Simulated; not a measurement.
# The cost of calculations on LiMgH

LiMgH has 3 atoms, and is taken here as neutral and with spin multiplicity 5, which need not be its ground state. A run at the full CI/cc-pVTZ level (78 basis functions) took 48 s, on 1 thread of an Arm Neoverse V1. Every run below took under a minute.

Neighbour distances: Li–Mg 2.85 Å, Mg–H 1.81 Å, Li–H 1.79 Å. Single points, run with an electronic-structure code.

| Method | Basis | Energy (hartree) | Correlation energy (hartree) | Dipole (D) | Wall time | Hardware | Notes |
| --- | --- | --- | --- | --- | --- | --- | --- |
| PBE | cc-pVTZ (78 functions) | −207.78887 | – | – | 6.0 s | 1 thread, Arm Neoverse V1 | unrestricted |
| r²SCAN | cc-pVTZ (78 functions) | −207.91336 | – | 3.08 | 12 s | 1 thread, Arm Neoverse V1 | unrestricted; also forces |
| HF | cc-pVTZ (78 functions) | −207.43615 | – | – | 1.3 s | 1 thread, Arm Neoverse V1 | unrestricted |
| B3LYP | cc-pVTZ (78 functions) | −207.95526 | – | – | 6.5 s | 1 thread, Arm Neoverse V1 | unrestricted |
| r²SCAN0 | cc-pVTZ (78 functions) | −207.90600 | – | – | 12 s | 1 thread, Arm Neoverse V1 | unrestricted |
| ωB97X-V | cc-pVTZ (78 functions) | −207.87696 | – | – | 24 s | 1 thread, Arm Neoverse V1 | unrestricted |
| B2PLYP | cc-pVTZ (78 functions) | −207.79361 | – | – | 4.2 s | 1 thread, Arm Neoverse V1 | 6 frozen orbitals; unrestricted |
| MP2 | 6-31G (24 functions) | −207.40488 | −0.00792 | – | 0.36 s | 1 thread, Arm Neoverse V1 | no frozen orbitals; unrestricted; also forces |
| RPA@PBE | cc-pVTZ (78 functions) | −207.51775 | −0.09206 | – | 9.5 s | 1 thread, Arm Neoverse V1 | 6 frozen orbitals; unrestricted |
| CCSD(T) | cc-pVTZ (78 functions) | −207.45698 | −0.02080 | – | 10 s | 1 thread, Arm Neoverse V1 | 6 frozen orbitals; unrestricted; also forces |
| CCSD(T) | def2-QZVPP (128 functions) | −207.45958 | −0.02138 | – | 12 s | 4 threads, Arm Neoverse N1 | 6 frozen orbitals; unrestricted |
| CCSDT(Q) | cc-pVTZ (78 functions) | −207.45720 | −0.02103 | – | 32 s | 1 thread, Arm Neoverse V1 | 6 frozen orbitals; unrestricted |
| full CI | cc-pVTZ (78 functions) | −207.45716 | – | – | 48 s | 1 thread, Arm Neoverse V1 | 6 frozen orbitals; restricted open-shell |

No ratio to PBE/cc-pVTZ is drawn for the higher levels, because of different hardware or settings or searches for a lower state. CCSDT(Q)/cc-pVTZ lies 0.22 millihartree below CCSD(T)/cc-pVTZ.

The full CI/cc-pVTZ run was launched with `dft run in.yaml --threads 1 --pin off --events-out ev --progress --plain --max-ram 2393MiB`.

Each time is the wall time of a single run on a host shared with other jobs, which makes it rough. The times of the program are those of a development build of December 2026. Unless noted, its times include a search for a lower state from other starts. Results belong to these settings; their convergence is not shown here.
